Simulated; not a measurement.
# Timings for C2H4ClF: PBE, CCSD(T) and more

C2H4ClF has 8 atoms, and is taken here as neutral and with spin multiplicity 1. A run at the CCSD(T)/def2-TZVPP level (191 basis functions) needed 74 s, on 2 threads of an Arm Neoverse V2. Every run below took under five minutes.

Neighbour distances: Cl–F 1.68 Å, C–C 1.34 Å, C–H 1.08 Å. No bond of normal length joins ClF and C2H4, which come within 2.56 Å. Single points, run with an electronic-structure code. Settings: def2-TZVPP (191 functions). Each one ran with 2 threads of an Arm Neoverse V2.

| Method | Energy (hartree) | Correlation energy (hartree) | HOMO–LUMO gap (eV) | Wall time | Notes |
| --- | --- | --- | --- | --- | --- |
| PBE-D4 | −638.26364 | – | – | 1.9 s |  |
| r²SCAN-D4 | −638.52200 | – | – | 4.1 s |  |
| B3LYP-D4 | −638.67332 | – | – | 2.7 s |  |
| PBE0-D4 | −638.29780 | – | 6.87 | 2.5 s |  |
| ωB97M-V | −638.54626 | – | – | 8.5 s |  |
| CCSD(T) | −637.82438 | −0.86619 | – | 74 s | 8 frozen orbitals |

On like hardware and at like settings, r²SCAN-D4 took about 2.1 times as long as PBE-D4, ωB97M-V about 4.5 times and CCSD(T) about 39 times.

The CCSD(T) run was launched with `dft run in.yaml --threads 2 --pin off --events-out ev --progress --plain --max-ram 4352MiB`.

Each time is the wall time of a single run on a host shared with other jobs, which makes it rough. The program was a development build of December 2026, and later builds may differ in speed. Unless noted, its times include a search for a lower state from other starts. Results belong to these settings; their convergence is not shown here.
